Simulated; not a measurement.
# How long does HSE06 take for Si214?

The system is a supercell of composition Si214 with a charge of +1 per cell. A run at the HSE06 level (214 atoms, 1×1×1 shifted k mesh) needed 13 min, on one NVIDIA GB300 GPU and 8 threads of an Arm Neoverse V2.

Cell: 214 atoms, edges of 16.298 Å, angles of 90°, 20.23 Å³ per atom. Single point with forces, populations and analysis of states, run with an electronic-structure code. Settings: plane waves to 420 eV with PAW; a 1×1×1 shifted k mesh; spin-polarised; symmetry off. HSE06 took 13 min on one NVIDIA GB300 GPU and 8 threads of an Arm Neoverse V2. Result: largest force 0.288 eV/Å.

At one k point in this cell, the results of HSE06 may be off.

Starting cell: 214 atoms, edges of 16.298 Å, angles of 90°, 20.23 Å³ per atom. Its atoms' positions may differ from those above. Relaxation of the atoms, run with an electronic-structure code. Further output: populations. Settings: plane waves to 420 eV with PAW; a 1×1×1 k mesh; spin-polarised. PBEsol took 68 s on one NVIDIA GB300 GPU and 8 threads of an Arm Neoverse V2. Result: gap 0.11 eV, net moment 1.00 μB.

Times are wall-clock times, each measured once on a shared host, where other jobs can slow it. Other jobs may have used the GPU too. The times of the program are those of a development build of December 2026. With spin, its times can include a search for a lower state. Gaps lie between the cell's highest filled and lowest empty level on the k mesh. The results hold for the settings shown, and need not be converged.
